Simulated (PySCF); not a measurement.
# The cost of calculations on C3H4BN3O2

C3H4BN3O2 (SMILES OB(O)c1ncncn1) has 13 atoms, and is taken here as neutral and with spin multiplicity 1. An NMR calculation at the PBE0/pcSseg-1 level (173 basis functions) needed 20 s in PySCF, on 1 thread of an Arm Neoverse V2. Every run below took under a minute.

Neighbour distances include: B–O 1.34 to 1.35 Å, C–N 1.32 to 1.34 Å, B–C 1.60 Å, O–H 0.96 Å. NMR calculations with field gradients, computed with PySCF 2.14.0 (with in-house routines). Settings: pcSseg-1 (173 functions); density fitting.

| Method | Mean C shielding (ppm) | Mean H shielding (ppm) | HOMO–LUMO gap (eV) | Wall time | Hardware | Notes |
| --- | --- | --- | --- | --- | --- | --- |
| HCTH407 | 14.7 | 24.07 | 3.26 | 23 s | 1 thread, Intel Xeon 6975P-C (Granite Rapids) | also a triplet excitation |
| PBE0 | 11.3 | 24.03 | 5.73 | 20 s | 1 thread, Arm Neoverse V2 |  |
| X3LYP | 5.8 | 24.20 | 5.46 | 15 s | 1 thread, Intel Xeon 6975P-C (Granite Rapids) |  |

No ratio to HCTH407 is drawn for PBE0 or X3LYP, since the runs differ in hardware or settings.

Each time is the wall time of a single run on a host shared with other jobs, which makes it rough. The results hold for the settings shown, and need not be converged.
